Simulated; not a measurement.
# What r²SCAN and CCSD(T) cost for C6H9Br

C6H9Br (SMILES C=CC1(Br)CCC1) has 16 atoms, and is taken here as neutral and with spin multiplicity 1. A run at the CCSD(T)/def2-SVP level (161 basis functions) finished in 3.2 min, on 2 threads of an Intel Xeon at 2.5 GHz (Skylake/Cascade Lake). Every run below took under five minutes.

Neighbour distances: C–Br 2.02 Å, C–C 1.34 to 1.55 Å, C–H 1.10 to 1.11 Å. Single points, run with an electronic-structure code. Each one ran with 2 threads of an Intel Xeon at 2.5 GHz (Skylake/Cascade Lake).
- MP2 (def2-TZVPP, 360 functions; 15 frozen orbitals): 85 s; energy −2806.17372 hartree, correlation energy −1.28136 hartree
- CCSD(T) (def2-SVP, 161 functions; 15 frozen orbitals): 3.2 min; energy −2805.48510 hartree, correlation energy −1.15977 hartree

No ratio is drawn from the two times, since the runs differ in settings.

Another geometry was used too. Neighbour distances: C–Br 2.01 Å, C–C 1.32 to 1.54 Å, C–H 1.08 to 1.09 Å. Single point, computed with an electronic-structure code. Settings: def2-SVP (161 functions); no search from other starts. r²SCAN-D4 took 7.8 s on 2 threads of an Intel Xeon at 2.5 GHz (Skylake/Cascade Lake). Result: energy −2807.52570 hartree, HOMO–LUMO gap 4.69 eV.

The CCSD(T)/def2-SVP run was launched with `dft run input.yaml --threads 2 --pin off --max-ram 5220MiB --events-out events.jsonl --progress --plain --runs-dir runs`.

Each time is the wall time of a single run on a shared host, where other jobs can slow it. The times of the program are those of a development build of December 2026. Unless noted, its times include a search for a lower state from other starts. Results belong to these settings; their convergence is not shown here.
